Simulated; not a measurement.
# What PBE and CCSD(T) cost for CH5LiSSi

CH5LiSSi has 9 atoms, and is taken here as neutral and with spin multiplicity 1. A run at the CCSD(T)/def2-TZVPP level (204 basis functions) finished in 20 s, on 2 threads of an Intel Xeon 6975P-C (Granite Rapids). Every run below took under a minute.

Neighbour distances include: C–S 1.86 Å, Si–C 1.97 Å, Li–S 2.32 Å, Li–Si 2.42 Å. Single points, computed with an electronic-structure code. Settings: def2-TZVPP (204 functions). Hardware for each run: 2 threads of an Intel Xeon 6975P-C (Granite Rapids).

| Method | Energy (hartree) | Correlation energy (hartree) | HOMO–LUMO gap (eV) | Wall time | Notes |
| --- | --- | --- | --- | --- | --- |
| PBE-D4 | −735.95450 | – | – | 1.4 s |  |
| r²SCAN-D4 | −736.26619 | – | – | 2.5 s |  |
| B3LYP-D4 | −736.41302 | – | – | 1.9 s |  |
| PBE0-D4 | −736.02515 | – | 4.57 | 1.9 s |  |
| ωB97M-V | −736.26974 | – | – | 5.5 s |  |
| CCSD(T) | −735.32261 | −0.61125 | – | 20 s | 11 frozen orbitals |

With matching settings and hardware, r²SCAN-D4 took about 1.9 times as long as PBE-D4, ωB97M-V about 4.1 times and CCSD(T) about 14 times.

The CCSD(T) run was launched with `dft run in.yaml --threads 2 --pin off --events-out ev --progress --plain --max-ram 4352MiB`.

Each time is the wall time of a single run on a shared host, where other jobs can slow it. The times of the program are those of a development build of December 2026. Unless noted, its times include a search for a lower state from other starts. The results hold for the settings shown, and need not be converged.
